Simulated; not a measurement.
The cost of calculations on GaAlNH5

GaAlNH5 (SMILES [NH2][AlH2-][GaH+]) has 8 atoms, and is taken here as neutral and with spin multiplicity 1. A run at the r²SCAN-D4/def2-SVP level (89 basis functions) took 0.66 s, on 2 threads of an Intel Xeon 6975P-C (Granite Rapids). Every run below took under ten seconds.

Neighbour distances include: Ga–Al 2.66 Å, Al–N 1.79 Å, Ga–H 1.83 Å, Al–H 1.56 Å. Single points, computed with an electronic-structure code. Each run used 2 threads of an Intel Xeon 6975P-C (Granite Rapids).

Method     Basis                    Energy (hartree)  HOMO–LUMO gap (eV)  Wall time  Notes
r²SCAN-D4  def2-SVP (89 functions)  −2224.59000       2.83                0.66 s     no search from other starts
HF         STO-3G (37 functions)    −2196.44349       –                   0.44 s

No cost ratio is given, since the runs differ in settings.

The r²SCAN-D4/def2-SVP run was launched with:
    dft run input.yaml --threads 2 --pin off --max-ram 4350MiB --events-out events.jsonl --progress --plain --runs-dir runs

Each time is the wall time of a single run on a shared host, where other jobs can slow it. The times of the program are those of a development build of December 2026. Unless noted, its times include a search for a lower state from other starts. The results hold for the settings shown, and need not be converged.
